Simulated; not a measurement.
# How long does r²SCAN take for C2H3BK?

C2H3BK has 7 atoms, and is taken here with a charge of +1 and with spin multiplicity 1. A run at the r²SCAN-D4/def2-SVP level (81 basis functions) needed 5.4 s, on 1 thread of an AMD EPYC (Zen 3).

Neighbour distances include: K–B 3.54 Å, C–C 1.35 Å, B–C 1.48 to 1.50 Å, C–H 1.07 Å. Single points, computed with an electronic-structure code. Hardware for each run: 1 thread of an AMD EPYC (Zen 3).
- r²SCAN-D4 (def2-SVP, 81 functions; no search from other starts): 5.4 s; energy −702.30231 hartree
- HF (STO-3G, 31 functions): 0.63 s; energy −693.86155 hartree

No ratio is drawn from the two times, since the runs differ in settings.

The r²SCAN-D4/def2-SVP run was launched with `dft run input.yaml --threads 1 --pin off --max-ram 2610MiB --events-out events.jsonl --progress --plain --runs-dir runs`.

Each time is the wall time of a single run on a host shared with other jobs, which makes it rough. The program was a development build of December 2026, and later builds may differ in speed. Unless noted, its times include a search for a lower state from other starts. Results belong to these settings; their convergence is not shown here.
